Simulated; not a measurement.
# The cost of calculations on C6H5FO2

C6H5FO2 (SMILES Cc1c(F)occc1=O) has 14 atoms, and is taken here as neutral and with spin multiplicity 1. A run at the r²SCAN-D4/def2-SVP level (151 basis functions) needed 2.2 s, on 4 threads of an Arm Neoverse V1. Every run below took under ten seconds.

Neighbour distances: C–F 1.34 Å, C–O 1.22 to 1.34 Å, C–C 1.34 to 1.49 Å, C–H 1.08 to 1.09 Å. Single points, computed with an electronic-structure code. Hardware for each run: 4 threads of an Arm Neoverse V1.
- r²SCAN-D4 (def2-SVP, 151 functions; no search from other starts): 2.2 s; energy −481.31011 hartree
- HF (STO-3G, 50 functions): 0.24 s; energy −473.01505 hartree

No ratio is drawn from the two times, since the runs differ in settings.

The r²SCAN-D4/def2-SVP run was launched with `dft run input.yaml --threads 4 --pin off --max-ram 7830MiB --events-out events.jsonl --progress --plain --runs-dir runs`.

Each time is the wall time of a single run on a shared host, where other jobs can slow it. The times of the program are those of a development build of December 2026. Unless noted, its times include a search for a lower state from other starts. The results hold for the settings shown, and need not be converged.
